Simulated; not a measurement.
# AlPH4OCl2 at 2 levels of theory: results, times and hardware

AlPH4OCl2 has 9 atoms, and is taken here as neutral and with spin multiplicity 1. A geometry optimisation at the B3LYP-D4/6-31G* level (99 basis functions) took 40 s, on 2 threads of an Arm Neoverse V1. Every run below took under a minute.

Neighbour distances at the start: Al–Cl 2.10 to 2.11 Å, Al–P 2.29 Å, P–H 1.43 Å, O–H 0.97 to 0.99 Å. No bond of normal length joins AlPH2Cl2 and H2O, which come within 2.63 Å. Geometry optimisation, run with an electronic-structure code. Settings: 6-31G* (99 functions). B3LYP-D4 took 40 s on 2 threads of an Arm Neoverse V1. Result: energy −1582.00338 hartree, dipole 4.59 D.

Neighbour distances at the start: Al–Cl 2.11 to 2.12 Å, Al–P 2.30 Å, P–H 1.44 Å, O–H 0.98 to 1.00 Å. No bond of normal length joins AlPH2Cl2 and H2O, which come within 2.63 Å. Geometry optimisation, run with an electronic-structure code. Settings: 6-31G* (99 functions). PBE-D4 took 37 s on 2 threads of an Arm Neoverse V1. Result: energy −1581.16774 hartree, dipole 4.25 D.

The B3LYP-D4 run was launched with `dft run input.yaml --threads 2 --pin off --max-ram 3072MiB --backend cpu --events-out ev --progress --plain --runs-dir out`.

Each time is the wall time of a single run on a shared host, where other jobs can slow it. The program was a development build of December 2026, and later builds may differ in speed. Unless noted, its times include a search for a lower state from other starts. Results belong to these settings; their convergence is not shown here.
